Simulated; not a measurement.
# How long does CCSD(T) take for C5H5ClNP?

C5H5ClNP (SMILES Cc1cpcnc1Cl) has 13 atoms, and is taken here as neutral and with spin multiplicity 1. A run at the CCSD(T)/def2-SVP level (145 basis functions) needed 30 s, on 4 threads of an Arm Neoverse V1. Every run below took under a minute.

Neighbour distances include: C–Cl 1.74 Å, C–P 1.74 Å, C–N 1.31 to 1.33 Å, C–C 1.39 to 1.50 Å. Single points, computed with an electronic-structure code. Each one ran with 4 threads of an Arm Neoverse V1.
- MP2 (def2-TZVPP, 340 functions; 16 frozen orbitals): 12 s; energy −1048.35591 hartree, correlation energy −1.33512 hartree
- CCSD(T) (def2-SVP, 145 functions; 16 frozen orbitals): 30 s; energy −1047.63986 hartree, correlation energy −1.16994 hartree

No ratio is drawn from the two times, since the runs differ in settings.

Another geometry was used too. Neighbour distances include: C–Cl 1.73 Å, C–P 1.74 Å, C–N 1.31 Å, C–C 1.38 to 1.49 Å. Single point, run with an electronic-structure code. Settings: def2-SVP (145 functions); no search from other starts. r²SCAN-D4 took 2.3 s on 4 threads of an Arm Neoverse V1. Result: energy −1049.20537 hartree.

The CCSD(T)/def2-SVP run was launched with `dft run input.yaml --threads 4 --pin off --max-ram 7830MiB --events-out events.jsonl --progress --plain --runs-dir runs`.

Each time is the wall time of a single run on a shared host, where other jobs can slow it. The program was a development build of December 2026, and later builds may differ in speed. Unless noted, its times include a search for a lower state from other starts. The results hold for the settings shown, and need not be converged.
